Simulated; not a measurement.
# Timings for C2H2AlFMg: HF and r²SCAN

C2H2AlFMg (SMILES C#[C][Mg][AlH][F]) has 7 atoms, and is taken here as neutral and with spin multiplicity 1. A run at the r²SCAN-D4/def2-SVP level (88 basis functions) took 7.2 s, on 1 thread of an AMD EPYC (Zen 3).

Neighbour distances include: Mg–Al 2.54 Å, Al–F 1.66 Å, Mg–C 2.07 Å, C–C 1.21 Å. Single points, run with an electronic-structure code. Each one ran with 1 thread of an AMD EPYC (Zen 3).

| Method | Basis | Energy (hartree) | Wall time | Notes |
| --- | --- | --- | --- | --- |
| r²SCAN-D4 | def2-SVP (88 functions) | −619.32628 | 7.2 s | no search from other starts |
| HF | STO-3G (35 functions) | −610.07850 | 1.1 s |  |

No ratio is drawn from the two times, since the runs differ in settings. A busy host probably lengthened the run of r²SCAN-D4/def2-SVP.

The r²SCAN-D4/def2-SVP run was launched with `dft run input.yaml --threads 1 --pin off --max-ram 2610MiB --events-out events.jsonl --progress --plain --runs-dir runs`.

Each time is the wall time of a single run on a shared host, where other jobs can slow it. The times of the program are those of a development build of December 2026. Unless noted, its times include a search for a lower state from other starts. The results hold for the settings shown, and need not be converged.
